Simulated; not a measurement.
# Ir7: results and run times by method

Ir7 has 7 atoms, and is taken here with a charge of −1 and with spin multiplicity 7, which need not be its ground state. A run at the PBE0-D4/def2-TZVPD level (301 basis functions) took 3.1 min, on 4 threads of an Arm Neoverse V1, building on an earlier run. Every run below took under five minutes.

Neighbour distances: Ir–Ir 2.33 to 3.42 Å. Single points, run with an electronic-structure code. Settings: def2-TZVPD (301 functions); unrestricted; no search from other starts; core potential; started from an earlier run. Each one ran with 4 threads of an Arm Neoverse V1.

| Method | Energy (hartree) | Wall time | Notes |
| --- | --- | --- | --- |
| PBE-D4 | −731.06929 | 84 s | also forces |
| PBE0-D4 | −730.48749 | 3.1 min |  |

No cost ratio is given, since the runs differ in settings. ⟨S²⟩ of the unrestricted determinant reaches 12.35, against 12.00 for a pure spin state.

The PBE0-D4 run was launched with `dft run in.yaml --threads 4 --pin off --events-out ev --progress --plain --max-ram 4787MiB`.

Each time is the wall time of a single run on a host shared with other jobs, which makes it rough. The times of the program are those of a development build of December 2026. The results hold for the settings shown, and need not be converged.
